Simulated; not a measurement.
What HF and r²SCAN cost for SiSbH5O2Cl

SiSbH5O2Cl (SMILES O[SiH2][Sb]([OH2+])[Cl]) has 10 atoms, and is taken here with a charge of +1 and with spin multiplicity 1. A run at the r²SCAN-D4/def2-SVP level (115 basis functions) needed 1.2 s, on 2 threads of an Intel Xeon 6975P-C (Granite Rapids).

Neighbour distances include: Sb–Cl 2.33 Å, Si–Sb 2.67 Å, Sb–O 2.47 Å, Si–O 1.61 Å. Single points, computed with an electronic-structure code. Each run used 2 threads of an Intel Xeon 6975P-C (Granite Rapids).

Method     Basis                     Energy (hartree)  HOMO–LUMO gap (eV)  Wall time  Notes
r²SCAN-D4  def2-SVP (115 functions)  −1142.81713       2.21                1.2 s      no search from other starts; core potential
HF         STO-3G (60 functions)     −7142.02231       –                   0.36 s

No cost ratio is given, since the runs differ in settings.

The r²SCAN-D4/def2-SVP run was launched with:
    dft run input.yaml --threads 2 --pin off --max-ram 4350MiB --events-out events.jsonl --progress --plain --runs-dir runs

Each time is the wall time of a single run on a shared host, where other jobs can slow it. The program was a development build of December 2026, and later builds may differ in speed. Unless noted, its times include a search for a lower state from other starts. The results hold for the settings shown, and need not be converged.
